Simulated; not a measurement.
# What PBE and PBE0 cost for C4H14Cl4N2Zr

C4H14Cl4N2Zr has 25 atoms, and is taken here with a charge of +1 and with spin multiplicity 2. A run at the PBE0-D4/def2-TZVP level (458 basis functions) took 3.5 min, on 6 threads of an Intel Xeon at 2.5 GHz. Every run below took under five minutes.

Neighbour distances include: Zr–Cl 2.37 to 2.44 Å, Zr–N 2.49 Å, C–N 1.47 to 1.48 Å, N–H 1.02 to 1.03 Å. Single points, computed with an electronic-structure code. Settings: def2-TZVP (458 functions); unrestricted; no search from other starts; core potential. Hardware for each run: 6 threads of an Intel Xeon at 2.5 GHz.
- PBE-D4 (started from an earlier run): 80 s; energy −2157.30438 hartree
- BHLYP-D4 (started from an earlier run): 3.5 min; energy −2158.11681 hartree
- PBE0-D4: 3.5 min; energy −2157.43757 hartree

No ratio to PBE-D4 is drawn for BHLYP-D4 or PBE0-D4, because of different settings or a start from an earlier run.

The PBE0-D4 run was launched with `dft run in.yaml --threads 6 --pin off --events-out ev --progress --plain --max-ram 7833MiB`.

Times are wall-clock times, each measured once on a shared host, where other jobs can slow it. The program was a development build of December 2026, and later builds may differ in speed. Results belong to these settings; their convergence is not shown here.
